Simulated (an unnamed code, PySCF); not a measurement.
# The cost of calculations on C7H4N2

C7H4N2 (SMILES CC#CC(C#N)=CC#N) has 13 atoms, and is taken here as neutral and with spin multiplicity 1. A run at the CCSD(T)/def2-SVP level (146 basis functions) took 42 s in the unnamed code, on 4 threads of an Arm Neoverse V1.

Neighbour distances: C–N 1.16 Å, C–C 1.22 to 1.45 Å, C–H 1.09 to 1.10 Å. Single points, computed with the unnamed code. Each run used 4 threads of an Arm Neoverse V1.

| Method | Basis | Energy (hartree) | Correlation energy (hartree) | Wall time | Notes |
| --- | --- | --- | --- | --- | --- |
| MP2 | def2-TZVPP (335 functions) | −377.78708 | −1.44797 | 11 s | 9 frozen orbitals |
| CCSD(T) | def2-SVP (146 functions) | −377.20480 | −1.29131 | 42 s | 9 frozen orbitals |

No cost ratio is given, since the runs differ in settings.

Another geometry was used too. Neighbour distances: C–N 1.14 to 1.15 Å, C–C 1.20 to 1.44 Å, C–H 1.08 to 1.09 Å. NMR calculation with field gradients and a triplet excitation, computed with PySCF 2.14.0 (with in-house routines). Settings: pcSseg-1 (173 functions); density fitting; PBE0. Result: mean C shielding 88.6 ppm, mean H shielding 28.43 ppm, HOMO–LUMO gap 4.74 eV.

Another geometry was used too. Neighbour distances: C–N 1.15 Å, C–C 1.20 to 1.44 Å, C–H 1.08 to 1.09 Å. Single point, computed with the unnamed code. Settings: def2-SVP (146 functions); no search from other starts. r²SCAN-D4 took 1.9 s on 4 threads of an Arm Neoverse V1. Result: energy −378.02849 hartree.

The CCSD(T)/def2-SVP run was launched with `dft run input.yaml --threads 4 --pin off --max-ram 7830MiB --events-out events.jsonl --progress --plain --runs-dir runs`.

Times are wall-clock times, each measured once on a host shared with other jobs, which makes it rough. The unnamed code was a development build of December 2026, and later builds may differ in speed. Unless noted, its times include a search for a lower state from other starts. Results belong to these settings; their convergence is not shown here.
